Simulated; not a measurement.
What r²SCAN and HSE06 cost for Ca8Se8

The system is a slab of composition Ca8Se8. A run at the HSE06 level (16 atoms, 4×3×1 k mesh) needed 14 s, on one NVIDIA GB200 GPU and 8 threads of an Arm Neoverse V2. Every run below took under ten minutes.

Cell: 16 atoms, edges of 4.150, 5.869 and 27.524 Å, angles of 90°. Single points with forces, populations and analysis of states, run with an electronic-structure code. Settings: a 4×3×1 k mesh; no spin polarisation. Each run used one NVIDIA GB200 GPU and 8 threads of an Arm Neoverse V2.

Method  Basis        Gap (eV)  Largest force (eV/Å)  Wall time
r²SCAN  PAW, 500 eV  2.13      0.143                 2.6 s
HSE06   PAW, 420 eV  2.65      0.154                 14 s

No ratio is drawn from the two times, since the runs differ in settings.

Another structure of this composition, at the start: 16 atoms, edges of 4.177, 5.908 and 28.621 Å, angles of 90°. Relaxation of the atoms, run with an electronic-structure code. Further output: fields on a grid. Settings: plane waves to 500 eV with PAW (an earlier set); an 8×6×1 k mesh; no spin polarisation. r²SCAN+rVV10 took 6.1 min on 4 threads of an Intel Xeon 6975P-C (Granite Rapids). Result: gap 2.15 eV.

The HSE06 run was launched with:
    dft run in.yaml --threads 8 --pin off --max-ram 118750MiB --runs-dir r --events-out ev --progress --plain --backend cuda --devices 0, --max-vram 170GiB

Times are wall-clock times, each measured once on a host shared with other jobs, which makes it rough. Other jobs may have used the GPU too. The program was a development build of December 2026, and later builds may differ in speed. Gaps lie between the cell's highest filled and lowest empty level on the k mesh. The results hold for the settings shown, and need not be converged.
